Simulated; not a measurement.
# WRu at 2 levels of theory: results, times and hardware

The system is a crystal of composition WRu. A relaxation of cell and atoms at the r²SCAN level (2 atoms, 11×11×11 k mesh) finished in 21 s, on 2 threads of an Arm Neoverse V2, building on an earlier run. Every run below took under a minute.

Starting cell: 2 atoms, space group Pm-3m, edges of 3.173 Å, angles of 90°, 15.97 Å³ per atom. Relaxation of cell and atoms, computed with an electronic-structure code. Further output: DOS, Bader charges, populations and fields on a grid. Settings: plane waves to 500 eV with PAW; an 11×11×11 k mesh; no spin polarisation; started from an earlier run. r²SCAN took 21 s on 2 threads of an Arm Neoverse V2. Result: relaxed volume 14.92 Å³/atom, no gap.

Starting cell: 2 atoms, space group Pm-3m, edges of 3.088 Å, angles of 90°, 14.72 Å³ per atom. Relaxation of cell and atoms, computed with an electronic-structure code. Settings: plane waves to 420 eV with PAW; a 14×14×14 k mesh; no spin polarisation. PBEsol took 18 s on 1 thread of an Arm Neoverse V1. Result: relaxed volume 14.73 Å³/atom, no gap.

The r²SCAN run was launched with `dft run input.yaml --threads 2 --pin off --max-ram 2560MiB --backend cpu --events-out ev --progress --plain --runs-dir out`.

Times are wall-clock times, each measured once on a host shared with other jobs, which makes it rough. The times of the program are those of a development build of December 2026. Results belong to these settings; their convergence is not shown here.
